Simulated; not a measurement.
# CH5BN2O: results and run times by method

CH5BN2O has 10 atoms, and is taken here with a charge of +1 and with spin multiplicity 2. A run at the CCSD(T)/cc-pVDZ level (95 basis functions) needed 3.6 min, on 1 thread of an Arm Neoverse V2. Every run below took under five minutes.

Neighbour distances include: C–N 1.28 to 1.37 Å, B–O 1.35 Å, B–C 1.58 Å, O–H 0.96 Å. Single points, run with an electronic-structure code. Settings: cc-pVDZ (95 functions); unrestricted. Hardware for each run: 1 thread of an Arm Neoverse V2.

| Method | Energy (hartree) | Correlation energy (hartree) | Wall time | Notes |
| --- | --- | --- | --- | --- |
| BLYP | −250.34866 | – | 24 s |  |
| PBE | −250.12363 | – | 26 s |  |
| r²SCAN | −250.28936 | – | 67 s |  |
| HF | −249.01421 | – | 11 s |  |
| B3LYP | −250.42643 | – | 41 s |  |
| PBE0 | −250.13651 | – | 37 s |  |
| MP2 | −249.68431 | −0.67009 | 8.1 s | 5 frozen orbitals |
| CCSD(T) | −249.76173 | −0.74752 | 3.6 min | 5 frozen orbitals |

No ratio to PBE is drawn for the higher levels, because of different settings or searches for a lower state. ⟨S²⟩ of the unrestricted determinant reaches 0.95, against 0.75 for a pure spin state. MP2 gives 90 % of the correlation energy of CCSD(T).

The CCSD(T) run was launched with `dft run job.yaml --threads 1 --pin off --max-ram 2610MiB --events-out events.jsonl --progress --plain --runs-dir runs`.

Each time is the wall time of a single run on a host shared with other jobs, which makes it rough. The times of the program are those of a development build of December 2026. Unless noted, its times include a search for a lower state from other starts. Results belong to these settings; their convergence is not shown here.
